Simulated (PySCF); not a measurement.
Timings for C6H9FO: revPBE and PBE0

C6H9FO (SMILES C=C1CC(O)C(F)C1) has 17 atoms, and is taken here as neutral and with spin multiplicity 1. A TDDFT calculation at the PBE0/def2-SVPD level (238 basis functions) needed 56 s in PySCF, on 1 thread of an Arm Neoverse V2. Every run below took under a minute.

Neighbour distances include: C–F 1.38 Å, C–O 1.40 Å, C–C 1.32 to 1.54 Å, O–H 0.96 Å. TDDFT calculations with polarisability, run with PySCF 2.14.0 (with in-house routines). Settings: density fitting. Hardware for each run: 1 thread of an Arm Neoverse V2.

Method  Basis                      Lowest singlet excitation (eV)  HOMO–LUMO gap (eV)  Wall time  Notes
revPBE  cc-pVDZ (157 functions)    5.23                            5.20                30 s       1 singlet and 5 triplets
PBE0    def2-SVPD (238 functions)  6.67                            7.21                56 s       6 singlets and 2 triplets; also fields on a grid

No cost ratio is given, since the runs differ in settings.

Times are wall-clock times, each measured once on a host shared with other jobs, which makes it rough. The results hold for the settings shown, and need not be converged.
